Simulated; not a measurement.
# How long does CCSD(T) take for CH2BOZn?

CH2BOZn (SMILES O=B[CH][ZnH]) has 6 atoms, and is taken here as neutral and with spin multiplicity 2. A run at the CCSD(T)/def2-SVP level (83 basis functions) needed 15 s, on 2 threads of an Arm Neoverse V2. Every run below took under a minute.

Neighbour distances include: Zn–C 1.94 Å, B–O 1.21 Å, B–C 1.50 Å, Zn–H 1.54 Å. Single points, computed with an electronic-structure code. Settings: unrestricted. Each one ran with 2 threads of an Arm Neoverse V2.

| Method | Basis | Energy (hartree) | Correlation energy (hartree) | Dipole (D) | Wall time | Notes |
| --- | --- | --- | --- | --- | --- | --- |
| PBE0 | def2-TZVPD (183 functions) | −1918.40598 | – | 3.95 | 6.9 s | also forces |
| MP2 | def2-TZVPP (185 functions) | −1917.73795 | −1.29688 | – | 4.8 s | 8 frozen orbitals |
| CCSD(T) | def2-SVP (83 functions) | −1916.79616 | −0.76080 | – | 15 s | 8 frozen orbitals |

No ratio to PBE0/def2-TZVPD is drawn for MP2/def2-TZVPP or CCSD(T)/def2-SVP, since the runs differ in settings.

Another geometry was used too. Neighbour distances include: Zn–C 1.98 Å, B–O 1.20 Å, B–C 1.49 Å, Zn–H 1.51 Å. Single point, computed with an electronic-structure code. Settings: def2-SVP (83 functions); unrestricted; no search from other starts. r²SCAN-D4 took 2.1 s on 2 threads of an Arm Neoverse V2. Result: energy −1918.31260 hartree.

The CCSD(T)/def2-SVP run was launched with `dft run input.yaml --threads 2 --pin off --max-ram 4350MiB --events-out events.jsonl --progress --plain --runs-dir runs`.

Times are wall-clock times, each measured once on a host shared with other jobs, which makes it rough. The times of the program are those of a development build of December 2026. Unless noted, its times include a search for a lower state from other starts. Results belong to these settings; their convergence is not shown here.
